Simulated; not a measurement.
# The cost of calculations on C4H7AgN2

C4H7AgN2 has 14 atoms, and is taken here with a charge of +1 and with spin multiplicity 2. A run at the CCSD(T)/def2-SVP level (150 basis functions) finished in 5.1 min, on 4 threads of an Intel Xeon at 2.7 GHz, building on an earlier run. Every run below took under ten minutes.

Neighbour distances include: Ag–N 2.17 Å, Ag–C 2.06 Å, N–N 1.35 Å, C–N 1.34 to 1.36 Å. Single points, computed with an electronic-structure code. Settings: unrestricted; no search from other starts; core potential. Each run used 4 threads of an Intel Xeon at 2.7 GHz.

| Method | Basis | Energy (hartree) | Correlation energy (hartree) | Wall time | Notes |
| --- | --- | --- | --- | --- | --- |
| PBE-D4 | def2-TZVP (268 functions) | −412.63573 | – | 15 s | started from an earlier run |
| B97M-V | def2-TZVP (268 functions) | −412.91351 | – | 21 s | started from an earlier run |
| PBE0-D4 | def2-TZVP (268 functions) | −412.62875 | – | 11 s |  |
| CCSD(T) | def2-SVP (150 functions) | −411.33281 | −1.27440 | 5.1 min | 6 frozen orbitals; started from an earlier run |

No ratio to PBE-D4/def2-TZVP is drawn for B97M-V/def2-TZVP, PBE0-D4/def2-TZVP or CCSD(T)/def2-SVP, because of different settings or a start from an earlier run.

The CCSD(T)/def2-SVP run was launched with `dft run in.yaml --threads 4 --pin off --events-out ev --progress --plain --max-ram 4787MiB`.

Times are wall-clock times, each measured once on a host shared with other jobs, which makes it rough. The times of the program are those of a development build of December 2026. The results hold for the settings shown, and need not be converged.
